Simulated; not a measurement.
The cost of calculations on Be2H2Br2

Be2H2Br2 has 6 atoms, and is taken here with a charge of +1 and with spin multiplicity 2. A run at the PBE0-D4/def2-TZVP level (146 basis functions) needed 6.0 s, on 4 threads of an Intel Xeon at 2.5 GHz, building on an earlier run. Every run below took under ten seconds.

Neighbour distances: Be–Br 2.18 Å, Be–H 1.33 Å. Single points, computed with an electronic-structure code. Settings: unrestricted. Each run used 4 threads of an Intel Xeon at 2.5 GHz.

Method     Basis                      Energy (hartree)  Wall time  Notes
PBE-D4     def2-TZVP (146 functions)  −5177.92504       3.1 s      no search from other starts; started from an earlier run
r²SCAN-D4  def2-TZVP (146 functions)  −5178.71299       7.0 s      no search from other starts; started from an earlier run
PBE0-D4    def2-TZVP (146 functions)  −5178.10559       6.0 s      no search from other starts; started from an earlier run
B2GP-PLYP  STO-3G (48 functions)      −5121.26112       4.9 s      18 frozen orbitals

No ratio to PBE-D4/def2-TZVP is drawn for r²SCAN-D4/def2-TZVP, PBE0-D4/def2-TZVP or B2GP-PLYP/STO-3G, because of different settings or a start from an earlier run.

The PBE0-D4/def2-TZVP run was launched with:
    dft run in.yaml --threads 4 --pin off --events-out ev --progress --plain --max-ram 3916MiB

Times are wall-clock times, each measured once on a host shared with other jobs, which makes it rough. The times of the program are those of a development build of December 2026. Unless noted, its times include a search for a lower state from other starts. Results belong to these settings; their convergence is not shown here.
